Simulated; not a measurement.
# What r²SCAN and ωB97M-V cost for NbN2H4SCl

NbN2H4SCl (SMILES [NH2][Nb]([NH2])(=[S])[Cl]) has 9 atoms, and is taken here as neutral and with spin multiplicity 3, which need not be its ground state. A run at the ωB97M-V/def2-TZVP level (200 basis functions) took 45 s, on 4 threads of an Intel Xeon 6975P-C (Granite Rapids). Every run below took under five minutes.

Neighbour distances: Nb–Cl 2.31 Å, Nb–S 2.14 Å, Nb–N 1.95 Å, N–H 1.01 Å. Single point, computed with an electronic-structure code. Settings: def2-TZVP (200 functions); restricted open-shell; core potential. ωB97M-V took 45 s on 4 threads of an Intel Xeon 6975P-C (Granite Rapids). Result: energy −1027.25052 hartree.

Another geometry was used too. Neighbour distances: Nb–Cl 2.13 Å, Nb–S 1.97 Å, Nb–N 1.80 Å, N–H 0.93 Å. The geometry need not be a minimum. Single point with forces, run with an electronic-structure code. Settings: def2-TZVPD (242 functions); restricted open-shell; core potential. r²SCAN-D3(BJ) took 60 s on 4 threads of an Intel Xeon 6975P-C (Granite Rapids). Result: energy −1027.21919 hartree, dipole 3.52 D.

The ωB97M-V/def2-TZVP run was launched with `dft run in.yaml --threads 4 --pin off --events-out ev --progress --plain --max-ram 10444MiB`.

Times are wall-clock times, each measured once on a shared host, where other jobs can slow it. The program was a development build of December 2026, and later builds may differ in speed. Unless noted, its times include a search for a lower state from other starts. Results belong to these settings; their convergence is not shown here.
